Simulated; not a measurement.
# What r²SCAN and CCSD(T) cost for C5H6NP

C5H6NP (SMILES Cc1cncpc1) has 13 atoms, and is taken here as neutral and with spin multiplicity 1. A run at the CCSD(T)/def2-SVP level (132 basis functions) finished in 18 s, on 4 threads of an Arm Neoverse V1. Every run below took under a minute.

Neighbour distances: C–P 1.74 to 1.76 Å, C–N 1.33 Å, C–C 1.40 to 1.50 Å, C–H 1.10 Å. Single points, run with an electronic-structure code. Hardware for each run: 4 threads of an Arm Neoverse V1.
- MP2 (def2-TZVPP, 312 functions; 11 frozen orbitals): 8.7 s; energy −589.24041 hartree, correlation energy −1.14866 hartree
- CCSD(T) (def2-SVP, 132 functions; 11 frozen orbitals): 18 s; energy −588.72955 hartree, correlation energy −1.02956 hartree

No cost ratio is given, since the runs differ in settings.

Another geometry was used too. Neighbour distances: C–P 1.74 to 1.75 Å, C–N 1.31 to 1.32 Å, C–C 1.38 to 1.50 Å, C–H 1.08 to 1.09 Å. Single point, run with an electronic-structure code. Settings: def2-SVP (132 functions); no search from other starts. r²SCAN-D4 took 2.0 s on 4 threads of an Arm Neoverse V1. Result: energy −589.76821 hartree.

The CCSD(T)/def2-SVP run was launched with `dft run input.yaml --threads 4 --pin off --max-ram 7830MiB --events-out events.jsonl --progress --plain --runs-dir runs`.

Each time is the wall time of a single run on a shared host, where other jobs can slow it. The program was a development build of December 2026, and later builds may differ in speed. Unless noted, its times include a search for a lower state from other starts. Results belong to these settings; their convergence is not shown here.
